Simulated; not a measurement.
How long does CCSDT(Q) take for AlAsH3?

AlAsH3 has 5 atoms, and is taken here as neutral and with spin multiplicity 2. A run at the CCSDT(Q)/cc-pVTZ level (119 basis functions) needed 31 s, on one NVIDIA H100 GPU and 2 threads of an AMD EPYC 7R13 (Zen 3).

Neighbour distances: Al–As 2.44 Å, As–H 1.53 Å, Al–H 1.59 Å. Single points, run with an electronic-structure code. Settings: unrestricted.

Method    Basis                    Energy (hartree)  Correlation energy (hartree)  Dipole (D)  Wall time  Hardware                                            Notes
PBE       cc-pVTZ (119 functions)  −2479.63906       –                             –           6.0 s      1 × NVIDIA H100 + 2 threads, AMD EPYC 7R13 (Zen 3)
r²SCAN    cc-pVTZ (119 functions)  −2480.08442       –                             0.34        7.0 s      1 × NVIDIA H100 + 2 threads, AMD EPYC 7R13 (Zen 3)  also forces
HF        cc-pVTZ (119 functions)  −2477.90479       –                             –           4.5 s      1 thread, AMD EPYC 7R13 (Zen 3)
B3LYP     cc-pVTZ (119 functions)  −2480.19326       –                             –           8.0 s      1 × NVIDIA H100 + 2 threads, AMD EPYC 7R13 (Zen 3)
PBE0      cc-pVTZ (119 functions)  −2479.73336       –                             0.33        5.5 s      1 × NVIDIA H100 + 2 threads, AMD EPYC 7R13 (Zen 3)  also forces
ωB97M-V   cc-pVTZ (119 functions)  −2479.97089       –                             0.35        7.0 s      1 × NVIDIA H100 + 2 threads, AMD EPYC 7R13 (Zen 3)  also forces
PBE-QIDH  cc-pVTZ (119 functions)  −2479.27455       –                             –           7.5 s      1 × NVIDIA H100 + 2 threads, AMD EPYC 7R13 (Zen 3)  19 frozen orbitals
MP2       cc-pVDZ (60 functions)   −2477.97511       −0.15541                      –           11 s       1 thread, Intel Xeon at 2.5 GHz                     19 frozen orbitals; also forces
RPA@PBE   cc-pVTZ (119 functions)  −2478.28520       −0.41280                      –           7.5 s      1 × NVIDIA H100 + 2 threads, AMD EPYC 7R13 (Zen 3)  19 frozen orbitals
CCSD(T)   cc-pVDZ (60 functions)   −2478.01713       −0.19743                      –           26 s       1 thread, Intel Xeon at 2.5 GHz                     19 frozen orbitals; also forces
CCSDT(Q)  cc-pVTZ (119 functions)  −2478.14822       −0.24340                      –           31 s       1 × NVIDIA H100 + 2 threads, AMD EPYC 7R13 (Zen 3)  19 frozen orbitals

No ratio to PBE/cc-pVTZ is drawn for the higher levels, because of different hardware or settings or searches for a lower state. MP2/cc-pVDZ gives 79 % of the correlation energy of CCSD(T)/cc-pVDZ. A busy host probably lengthened several of these runs.

The CCSDT(Q)/cc-pVTZ run was launched with:
    dft run in.yaml --threads 2 --pin off --events-out ev --progress --plain --max-ram 24576MiB --backend cuda --devices 0, --max-vram 18GiB

Each time is the wall time of a single run on a shared host, where other jobs can slow it. Other jobs may have used the GPU too. The program was a development build of December 2026, and later builds may differ in speed. Unless noted, its times include a search for a lower state from other starts. The results hold for the settings shown, and need not be converged.
